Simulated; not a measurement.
# C2H8SeSi: results and run times by method

C2H8SeSi has 12 atoms, and is taken here with a charge of −1 and with spin multiplicity 2. A run at the CAM-B3LYP/pcseg-2 level (249 basis functions) needed 44 s, on 4 threads of an Arm Neoverse V2.

Neighbour distances include: C–Se 1.97 Å, Si–C 1.88 Å, C–C 1.52 Å, Se–H 1.47 Å. Single points, run with an electronic-structure code. Settings: unrestricted. Hardware for each run: 4 threads of an Arm Neoverse V2.

| Method | Basis | Energy (hartree) | Wall time |
| --- | --- | --- | --- |
| BHLYP | 6-31G (74 functions) | −2771.46490 | 3.9 s |
| CAM-B3LYP | pcseg-2 (249 functions) | −2772.18980 | 44 s |
| r²SCANh | STO-3G (45 functions) | −2740.84794 | 5.0 s |

No ratio to BHLYP/6-31G is drawn for CAM-B3LYP/pcseg-2 or r²SCANh/STO-3G, since the runs differ in settings.

The CAM-B3LYP/pcseg-2 run was launched with `dft run in.yaml --threads 4 --pin off --events-out ev --progress --plain --max-ram 10444MiB`.

Each time is the wall time of a single run on a shared host, where other jobs can slow it. The times of the program are those of a development build of December 2026. Unless noted, its times include a search for a lower state from other starts. The results hold for the settings shown, and need not be converged.
